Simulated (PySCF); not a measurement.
# C6H3NO3 at 3 levels of theory: results, times and hardware

C6H3NO3 (SMILES C#Cc1oncc1C(=O)O) has 13 atoms, and is taken here as neutral and with spin multiplicity 1. An NMR calculation at the PBE0/pcSseg-1 level (185 basis functions) took 24 s in PySCF, on 1 thread of an Arm Neoverse V2. Every run below took under a minute.

Neighbour distances include: N–O 1.35 Å, C–O 1.20 to 1.34 Å, C–N 1.30 Å, C–C 1.20 to 1.46 Å. NMR calculations, computed with PySCF 2.14.0 (with in-house routines). Settings: density fitting. Each run used 1 thread of an Arm Neoverse V2.
- OPBE (def2-SVPD, 233 functions; continuum solvent, methanol): 54 s; mean C shielding 74.7 ppm, mean H shielding 25.00 ppm, HOMO–LUMO gap 3.75 eV
- BHandHLYP (6-311G**, 198 functions): 24 s; mean C shielding 57.3 ppm, mean H shielding 26.04 ppm, HOMO–LUMO gap 7.44 eV
- PBE0 (pcSseg-1, 185 functions; also field gradients): 24 s; mean C shielding 54.8 ppm, mean H shielding 25.39 ppm, HOMO–LUMO gap 5.57 eV

No ratio to OPBE/def2-SVPD is drawn for BHandHLYP/6-311G** or PBE0/pcSseg-1, since the runs differ in settings.

Each time is the wall time of a single run on a host shared with other jobs, which makes it rough. Results belong to these settings; their convergence is not shown here.
